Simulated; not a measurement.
# C2HLiSe: results and run times by method

C2HLiSe has 5 atoms, and is taken here as neutral and with spin multiplicity 1. A run at the r²SCAN-D4/def2-SVP level (74 basis functions) finished in 2.9 s, on 2 threads of an AMD EPYC (Zen 3).

Neighbour distances include: C–Se 1.83 Å, Li–Se 2.29 Å, C–C 1.21 Å, Li–C 2.34 Å. Single points, run with an electronic-structure code. Hardware for each run: 2 threads of an AMD EPYC (Zen 3).

| Method | Basis | Energy (hartree) | Wall time | Notes |
| --- | --- | --- | --- | --- |
| r²SCAN-D4 | def2-SVP (74 functions) | −2485.44729 | 2.9 s | no search from other starts |
| HF | STO-3G (34 functions) | −2456.24907 | 0.70 s |  |

No cost ratio is given, since the runs differ in settings.

The r²SCAN-D4/def2-SVP run was launched with `dft run input.yaml --threads 2 --pin off --max-ram 4350MiB --events-out events.jsonl --progress --plain --runs-dir runs`.

Times are wall-clock times, each measured once on a shared host, where other jobs can slow it. The times of the program are those of a development build of December 2026. Unless noted, its times include a search for a lower state from other starts. Results belong to these settings; their convergence is not shown here.
